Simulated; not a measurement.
# Timings for C2CaGa: PBE0 and CCSD(T)

C2CaGa has 4 atoms, and is taken here with a charge of −1 and with spin multiplicity 1. A run at the CCSD(T)/def2-TZVPPD level (164 basis functions) needed 58 s, on 2 threads of an Arm Neoverse V2.

Neighbour distances: Ga–C 1.95 Å, Ca–C 2.43 Å, C–C 1.27 Å. Single points, run with an electronic-structure code. Each one ran with 2 threads of an Arm Neoverse V2.
- PBE0 (def2-TZVPD, 164 functions; also forces): 6.9 s; energy −2678.10607 hartree, HOMO–LUMO gap 1.28 eV
- CCSD(T) (def2-TZVPPD, 164 functions; 16 frozen orbitals): 58 s; energy −2676.49606 hartree, correlation energy −0.76683 hartree

No cost ratio is given, since the runs differ in settings. The highest filled level lies above zero in at least one run, where the extra charge is then held only by the finite basis.

The CCSD(T)/def2-TZVPPD run was launched with `dft run input.yaml --threads 2 --pin off --max-ram 4350MiB --events-out events.jsonl --progress --plain --runs-dir runs`.

Times are wall-clock times, each measured once on a host shared with other jobs, which makes it rough. The program was a development build of December 2026, and later builds may differ in speed. Unless noted, its times include a search for a lower state from other starts. The results hold for the settings shown, and need not be converged.
